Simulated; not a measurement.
GaGeSiH5O at 2 levels of theory: results, times and hardware

GaGeSiH5O has 9 atoms, and is taken here as neutral and with spin multiplicity 1. A geometry optimisation at the PBE0-D4/def2-SVP level (121 basis functions) finished in 70 s, on 1 thread of an Arm Neoverse V2. Every run below took under five minutes.

Neighbour distances at the start include: Ge–Si 2.40 Å, Ge–O 1.79 Å, Ga–O 1.82 Å, Ge–H 1.56 Å. Geometry optimisations, run with an electronic-structure code. Settings: def2-SVP (121 functions). Each one ran with 1 thread of an Arm Neoverse V2.

Method   Energy (hartree)  Dipole (D)  Wall time
PBE-D4   −4368.13592       0.15        50 s
PBE0-D4  −4368.25707       0.18        70 s

No cost ratio is given, because of possibly different numbers of steps.

The PBE0-D4 run was launched with:
    dft run input.yaml --threads 1 --pin off --max-ram 2560MiB --backend cpu --events-out ev --progress --plain --runs-dir out

Times are wall-clock times, each measured once on a shared host, where other jobs can slow it. The times of the program are those of a development build of December 2026. Unless noted, its times include a search for a lower state from other starts. The results hold for the settings shown, and need not be converged.
